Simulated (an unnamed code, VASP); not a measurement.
# The cost of calculations on Li2S

The system is a crystal of composition Li2S. A run at the G₀W₀@PBE level (3 atoms, 6×6×6 k mesh) took 18 s in the unnamed code, on one NVIDIA H100 GPU and 2 threads of an AMD EPYC 7R13 (Zen 3).

Cell: 3 atoms, space group Fm-3m, edges of 4.024 Å, angles of 60°, 15.36 Å³ per atom. Single points, computed with the unnamed code. Settings: no spin polarisation.

| Method | Basis | k mesh | Gap (eV) | Pressure (GPa) | Correlation energy (eV/atom) | Wall time | Hardware | Notes |
| --- | --- | --- | --- | --- | --- | --- | --- | --- |
| PBE | PAW, 420 eV | 6×6×6 | 3.39 | 0.3 | – | 0.32 s | 4 threads, Arm Neoverse V1 | also forces and stress |
| r²SCAN | PAW, 500 eV | 6×6×6 | 3.87 | 0.0 | – | 0.44 s | 2 threads, AMD EPYC 9R45 (Zen 5) | also forces and stress |
| HF | PAW, 420 eV | 6×6×6 | 10.46 | 2.6 | – | 12 s | 4 threads, Intel Xeon 6975P-C (Granite Rapids) | also forces, stress and bands on a path |
| HSE06 | PAW, 420 eV | 6×6×6 | 4.34 | −0.4 | – | 13 s | 4 threads, Intel Xeon 6975P-C (Granite Rapids) | also forces, stress and bands on a path |
| PBE0 | PAW, 420 eV | 6×6×6 | 5.03 | −0.4 | – | 12 s | 4 threads, Intel Xeon 6975P-C (Granite Rapids) | also forces, stress and bands on a path |
| RPA@PBE | norm-conserving potentials, 1034 eV | 4×4×4 | – | – | −5.160 | 87 s | 1 × NVIDIA H100 + 2 threads, AMD EPYC 7R13 (Zen 3) | response to 327 eV, extrapolated; also fields on a grid |
| G₀W₀@HSE06 | PAW, 420 eV | 6×6×6 | 5.56 | – | – | 39 s | 1 × NVIDIA H100 + 2 threads, AMD EPYC 7R13 (Zen 3) | 341 empty bands; screening to 220 eV; contour deformation |
| G₀W₀@PBE | PAW, 420 eV | 6×6×6 | 5.12 | – | – | 18 s | 1 × NVIDIA H100 + 2 threads, AMD EPYC 7R13 (Zen 3) | 627 empty bands; screening to 300 eV; contour deformation |
| G₀W₀@PBE0 | PAW, 420 eV | 6×6×6 | 5.77 | – | – | 2.2 min | 1 × NVIDIA H100 + 2 threads, AMD EPYC 7R13 (Zen 3) | 341 empty bands; screening to 220 eV; contour deformation |

On like hardware and at like settings, PBE0 took about as long as HF. No ratio to HF is drawn for some of the others, since the runs differ in hardware and settings. The gap is 0.95 eV wider with HSE06 than with PBE. The 5.56 eV of G₀W₀@HSE06 is a quasiparticle gap; its starting point has 4.33 eV.

Another cell: 3 atoms, space group Fm-3m, edges of 4.023 Å, angles of 60°, 15.34 Å³ per atom. Single points, computed with VASP 6.6.1. Settings: no spin polarisation.

| Method | Basis | k mesh | Gap (eV) | Pressure (GPa) | Hardware | Notes |
| --- | --- | --- | --- | --- | --- | --- |
| PBE | PAW (Li_sv, S), 750 eV | 3×3×3 | 4.12 | 0.6 | 1 MPI rank, Intel Xeon 6975P-C (Granite Rapids) | also fields on a grid |
| r²SCAN | PAW (Li_sv, S), 830 eV | 8×8×8 | 3.86 | −0.2 | 1 MPI rank, Intel Xeon Platinum 8259CL (Cascade Lake) | also fields on a grid |
| HSE06 | PAW (Li_sv, S), 650 eV | 4×4×4 | 4.33 | −0.5 | 1 MPI rank, AMD EPYC 7R13 (Zen 3) |  |
| G₀W₀@PBE | PAW (Li_GW, S_GW), 300 eV | 3×3×3 | 5.83 | – | 4 MPI ranks, Intel Xeon Platinum 8375C (Ice Lake) | 212 bands; screening to 160 eV; PRECFOCK = Fast |
| QSGW@PBE | PAW (Li_GW, S_GW), 300 eV | 3×3×3 | 7.04 | – | 4 MPI ranks, Intel Xeon Platinum 8488C (Sapphire Rapids) | 216 bands; screening to 160 eV; 5 iterations; PRECFOCK = Fast |
| evGW₀@PBE | PAW (Li_GW, S_GW), 500 eV | 4×4×4 | 5.33 | – | 1 MPI rank, Intel Xeon Platinum 8259CL (Cascade Lake) | 116 bands; screening to 150 eV; 4 iterations; PRECFOCK = Fast |

The 5.83 eV of G₀W₀@PBE is a quasiparticle gap; its starting point has 4.12 eV.

Starting cell: 3 atoms, space group Fm-3m, edges of 4.024 Å, angles of 60°, 15.36 Å³ per atom. Relaxations of cell and atoms, run with VASP 6.6.1. Settings: plane waves to 750 eV with PAW (Li_sv, S); no spin polarisation.

| Method | k mesh | Relaxed volume (Å³/atom) | Gap (eV) | Hardware |
| --- | --- | --- | --- | --- |
| LDA | 5×5×5 | 14.38 | 3.42 | 1 MPI rank, Intel Xeon Platinum 8488C (Sapphire Rapids) |
| HSE06 | 6×6×6 | 15.16 | 4.32 | 4 MPI ranks, Intel Xeon Platinum 8259CL (Cascade Lake) |

Starting cell: 3 atoms, space group Fm-3m, edges of 4.023 Å, angles of 60°, 15.34 Å³ per atom. Relaxations of cell and atoms, run with the unnamed code. Settings: an 8×8×8 k mesh; no spin polarisation.

| Method | Basis | Relaxed volume (Å³/atom) | Gap (eV) | Wall time | Hardware |
| --- | --- | --- | --- | --- | --- |
| LDA | PAW, 420 eV | 14.38 | 3.12 | 1.5 s | 2 threads, Intel Xeon Platinum 8488C (Sapphire Rapids) |
| r²SCAN | PAW, 500 eV | 15.36 | 3.87 | 24 s | 2 threads, Intel Xeon at 2.5 GHz (Skylake/Cascade Lake) |

No cost ratio is given, since the runs differ in hardware and settings.

The r²SCAN (unnamed code, relaxation) run was launched with `dft run input.yaml --threads 2 --pin off --max-ram 5120MiB --backend cpu --events-out ev --progress --plain --runs-dir out`.

Each time is the wall time of a single run on a shared host, where other jobs can slow it. Other jobs may have used the GPU too. The times of the unnamed code are those of a development build of December 2026. Gaps are read on the k mesh, which can miss the band edges. Results belong to these settings; their convergence is not shown here.
